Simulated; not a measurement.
C3H7Be at 3 levels of theory: results, times and hardware

C3H7Be (SMILES [Be][CH2]CC) has 11 atoms, and is taken here as neutral and with spin multiplicity 2. A run at the CCSD(T)/def2-SVP level (86 basis functions) needed 14 s, on 2 threads of an Intel Xeon Platinum 8488C (Sapphire Rapids). Every run below took under a minute.

Neighbour distances: C–C 1.52 to 1.53 Å, Be–C 1.70 Å, C–H 1.10 to 1.11 Å. Single points, computed with an electronic-structure code. Settings: unrestricted. Hardware for each run: 2 threads of an Intel Xeon Platinum 8488C (Sapphire Rapids).

Method   Basis                       Energy (hartree)  Correlation energy (hartree)  Wall time  Notes
MP2      def2-TZVPP (210 functions)  −132.89067        −0.58207                      6.3 s      3 frozen orbitals
CCSD(T)  def2-SVP (86 functions)     −132.67740        −0.51413                      14 s       3 frozen orbitals

No cost ratio is given, since the runs differ in settings.

Another geometry was used too. Neighbour distances: C–C 1.52 to 1.53 Å, Be–C 1.74 Å, C–H 1.09 to 1.10 Å. Single point, computed with an electronic-structure code. Settings: def2-SVP (86 functions); unrestricted; no search from other starts. r²SCAN-D4 took 1.6 s on 2 threads of an Intel Xeon Platinum 8488C (Sapphire Rapids). Result: energy −133.00632 hartree.

The CCSD(T)/def2-SVP run was launched with:
    dft run input.yaml --threads 2 --pin off --max-ram 4350MiB --events-out events.jsonl --progress --plain --runs-dir runs

Times are wall-clock times, each measured once on a shared host, where other jobs can slow it. The times of the program are those of a development build of December 2026. Unless noted, its times include a search for a lower state from other starts. The results hold for the settings shown, and need not be converged.
